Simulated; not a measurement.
# How long does CCSD(T) take for C6H4S?

C6H4S (SMILES C#CC1=CC(=S)C1) has 11 atoms, and is taken here as neutral and with spin multiplicity 1. A run at the CCSD(T)/def2-SVP level (122 basis functions) needed 24 s, on 2 threads of an Arm Neoverse V1. Every run below took under a minute.

Neighbour distances: C–S 1.62 Å, C–C 1.22 to 1.54 Å, C–H 1.08 to 1.10 Å. Single points, computed with an electronic-structure code. Hardware for each run: 2 threads of an Arm Neoverse V1.
- MP2 (def2-TZVPP, 284 functions; 11 frozen orbitals): 15 s; energy −628.11590 hartree, correlation energy −1.09140 hartree
- CCSD(T) (def2-SVP, 122 functions; 11 frozen orbitals): 24 s; energy −627.61074 hartree, correlation energy −0.97931 hartree

No ratio is drawn from the two times, since the runs differ in settings.

Another geometry was used too. Neighbour distances: C–S 1.62 Å, C–C 1.21 to 1.53 Å, C–H 1.05 to 1.09 Å. Single point, computed with an electronic-structure code. Settings: def2-SVP (122 functions); no search from other starts. r²SCAN-D4 took 2.6 s on 2 threads of an Arm Neoverse V1. Result: energy −628.64116 hartree.

The CCSD(T)/def2-SVP run was launched with `dft run input.yaml --threads 2 --pin off --max-ram 4350MiB --events-out events.jsonl --progress --plain --runs-dir runs`.

Times are wall-clock times, each measured once on a shared host, where other jobs can slow it. The times of the program are those of a development build of December 2026. Unless noted, its times include a search for a lower state from other starts. The results hold for the settings shown, and need not be converged.
